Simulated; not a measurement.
# Timings for Be6: PBE, CCSD(T) and more

Be6 has 6 atoms, and is taken here with a charge of −1 and with spin multiplicity 2. A run at the CCSD(T)/def2-TZVPPD level (132 basis functions) took 47 s, on 4 threads of an Arm Neoverse V2, building on an earlier run. Every run below took under a minute.

Neighbour distances: Be–Be 1.96 to 2.35 Å. Single points, run with an electronic-structure code. Settings: unrestricted; no search from other starts. Each one ran with 4 threads of an Arm Neoverse V2.

| Method | Basis | Energy (hartree) | Correlation energy (hartree) | Wall time | Notes |
| --- | --- | --- | --- | --- | --- |
| PBE | def2-TZVPD (132 functions) | −88.14019 | – | 1.6 s | started from an earlier run |
| revPBE | def2-TZVPD (132 functions) | −88.31734 | – | 1.6 s | started from an earlier run |
| r²SCAN | def2-TZVPD (132 functions) | −88.26002 | – | 7.0 s | started from an earlier run; also forces |
| HF | 6-31G (54 functions) | −87.55075 | – | 0.35 s |  |
| PBE0 | def2-TZVPD (132 functions) | −88.15998 | – | 2.4 s | started from an earlier run |
| r²SCANh | def2-TZVPD (132 functions) | −88.25577 | – | 7.0 s | started from an earlier run |
| ωB97M-V | def2-TZVPD (132 functions) | −88.23039 | – | 18 s | started from an earlier run |
| MP2 | def2-TZVPD (132 functions) | −88.00867 | −0.40515 | 1.6 s | no frozen orbitals; started from an earlier run |
| RPA@PBE | def2-TZVPD (132 functions) | −88.45206 | −0.90158 | 2.1 s | no frozen orbitals; started from an earlier run |
| CCSD(T) | def2-TZVPPD (132 functions) | −88.12640 | −0.52287 | 47 s | no frozen orbitals; started from an earlier run |

No ratio to PBE/def2-TZVPD is drawn for the higher levels, because of different settings or a start from an earlier run. ⟨S²⟩ of the unrestricted determinant reaches 2.32, against 0.75 for a pure spin state. The T1 diagnostic reaches 0.094, so coupled cluster is less dependable here than usual.

The CCSD(T)/def2-TZVPPD run was launched with `dft run in.yaml --threads 4 --pin off --events-out ev --progress --plain --max-ram 3916MiB`.

Times are wall-clock times, each measured once on a host shared with other jobs, which makes it rough. The times of the program are those of a development build of December 2026. Results belong to these settings; their convergence is not shown here.
